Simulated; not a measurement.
# C2H3OSi at 6 levels of theory: results, times and hardware

C2H3OSi has 7 atoms, and is taken here with a charge of +1 and with spin multiplicity 1. A run at the CCSD(T)/def2-TZVPP level (177 basis functions) finished in 39 s, on 2 threads of an Arm Neoverse V1. Every run below took under a minute.

Neighbour distances include: Si–C 1.82 to 1.89 Å, C–O 1.47 Å, C–C 1.31 Å, O–H 0.97 to 0.98 Å. Single points, run with an electronic-structure code. Settings: def2-TZVPP (177 functions). Each run used 2 threads of an Arm Neoverse V1.
- PBE-D4: 2.1 s; energy −442.08529 hartree
- r²SCAN-D4: 4.7 s; energy −442.29127 hartree
- B3LYP-D4: 3.1 s; energy −442.43224 hartree
- PBE0-D4: 2.9 s; energy −442.11188 hartree, HOMO–LUMO gap 5.98 eV
- ωB97M-V: 9.0 s; energy −442.33973 hartree
- CCSD(T) (8 frozen orbitals): 39 s; energy −441.65758 hartree, correlation energy −0.68505 hartree

With matching settings and hardware, r²SCAN-D4 took about 2.2 times as long as PBE-D4, ωB97M-V about 4.3 times and CCSD(T) about 18 times.

The CCSD(T) run was launched with `dft run in.yaml --threads 2 --pin off --events-out ev --progress --plain --max-ram 4352MiB`.

Each time is the wall time of a single run on a host shared with other jobs, which makes it rough. The times of the program are those of a development build of December 2026. Unless noted, its times include a search for a lower state from other starts. Results belong to these settings; their convergence is not shown here.
